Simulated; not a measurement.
# C2H8BClSi at 2 levels of theory: results, times and hardware

C2H8BClSi (SMILES BC(C)[SiH2]Cl) has 13 atoms, and is taken here as neutral and with spin multiplicity 1. A run at the r²SCAN-D4/def2-SVP level (118 basis functions) needed 2.6 s, on 2 threads of an Arm Neoverse V1. Every run below took under ten seconds.

Neighbour distances include: Si–Cl 2.01 Å, Si–C 1.92 Å, C–C 1.53 Å, B–C 1.55 Å. Single points, run with an electronic-structure code. Hardware for each run: 2 threads of an Arm Neoverse V1.
- r²SCAN-D4 (def2-SVP, 118 functions; no search from other starts): 2.6 s; energy −855.15542 hartree
- HF (STO-3G, 41 functions): 0.20 s; energy −844.08684 hartree

No cost ratio is given, since the runs differ in settings.

The r²SCAN-D4/def2-SVP run was launched with `dft run input.yaml --threads 2 --pin off --max-ram 4350MiB --events-out events.jsonl --progress --plain --runs-dir runs`.

Each time is the wall time of a single run on a shared host, where other jobs can slow it. The program was a development build of December 2026, and later builds may differ in speed. Unless noted, its times include a search for a lower state from other starts. Results belong to these settings; their convergence is not shown here.
